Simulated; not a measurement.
# The cost of calculations on CH3O2S

CH3O2S (SMILES CSO[O]) has 7 atoms, and is taken here as neutral and with spin multiplicity 2. A geometry optimisation at the B3LYP-D4/def2-TZVPP level (177 basis functions) needed 23 s, on 4 threads of an Intel Xeon Platinum 8488C (Sapphire Rapids). Every run below took under a minute.

Neighbour distances at the start: S–O 2.01 Å, C–S 1.77 Å, O–O 1.25 Å, C–H 1.11 to 1.13 Å. Geometry optimisations, computed with an electronic-structure code. Settings: unrestricted.

| Method | Basis | Energy (hartree) | Dipole (D) | Wall time | Hardware |
| --- | --- | --- | --- | --- | --- |
| PBE-D4 | def2-SVP (75 functions) | −587.76932 | 1.74 | 3.9 s | 2 threads, AMD EPYC 9R45 (Zen 5) |
| r²SCAN-D4 | def2-TZVPP (177 functions) | −588.37490 | 2.15 | 24 s | 4 threads, Intel Xeon Platinum 8488C (Sapphire Rapids) |
| HF | 6-31G* (70 functions) | −586.71975 | 1.71 | 23 s | 2 threads, AMD EPYC 9R45 (Zen 5) |
| B3LYP-D4 | def2-TZVPP (177 functions) | −588.51717 | 2.44 | 23 s | 4 threads, Intel Xeon Platinum 8488C (Sapphire Rapids) |
| PBE0-D4 | def2-TZVPP (177 functions) | −588.14755 | 2.33 | 35 s | 4 threads, Arm Neoverse V1 |

No ratio to PBE-D4/def2-SVP is drawn for r²SCAN-D4/def2-TZVPP, B3LYP-D4/def2-TZVPP or PBE0-D4/def2-TZVPP, since the runs differ in hardware and settings. ⟨S²⟩ of the unrestricted determinant reaches 1.79, against 0.75 for a pure spin state.

The B3LYP-D4/def2-TZVPP run was launched with `dft run input.yaml --threads 4 --pin off --max-ram 10240MiB --backend cpu --events-out ev --progress --plain --runs-dir out`.

Each time is the wall time of a single run on a host shared with other jobs, which makes it rough. The times of the program are those of a development build of December 2026. Unless noted, its times include a search for a lower state from other starts. Results belong to these settings; their convergence is not shown here.
